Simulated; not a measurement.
# AlHSe2: results and run times by method

AlHSe2 (SMILES [AlH]1[Se][Se]1) has 4 atoms, and is taken here as neutral and with spin multiplicity 1. A run at the CCSD(T)/def2-TZVPP level (152 basis functions) needed 36 s, on 2 threads of an Intel Xeon Platinum 8488C (Sapphire Rapids).

Neighbour distances: Se–Se 2.49 Å, Al–Se 2.27 Å, Al–H 1.56 Å. Single points, run with an electronic-structure code. Settings: def2-TZVPP (152 functions). Each run used 2 threads of an Intel Xeon Platinum 8488C (Sapphire Rapids).
- PBE-D4: 1.6 s; energy −5045.35896 hartree
- r²SCAN-D4: 3.2 s; energy −5046.16145 hartree
- B3LYP-D4: 2.5 s; energy −5046.30642 hartree
- PBE0-D4: 2.6 s; energy −5045.53164 hartree, HOMO–LUMO gap 3.82 eV
- ωB97M-V: 7.0 s; energy −5045.92325 hartree
- CCSD(T) (23 frozen orbitals): 36 s; energy −5042.90023 hartree, correlation energy −0.64071 hartree

On like hardware and at like settings, r²SCAN-D4 took about 2.0 times as long as PBE-D4, ωB97M-V about 4.4 times and CCSD(T) about 22 times.

The CCSD(T) run was launched with `dft run in.yaml --threads 2 --pin off --events-out ev --progress --plain --max-ram 4352MiB`.

Each time is the wall time of a single run on a shared host, where other jobs can slow it. The times of the program are those of a development build of December 2026. Unless noted, its times include a search for a lower state from other starts. The results hold for the settings shown, and need not be converged.
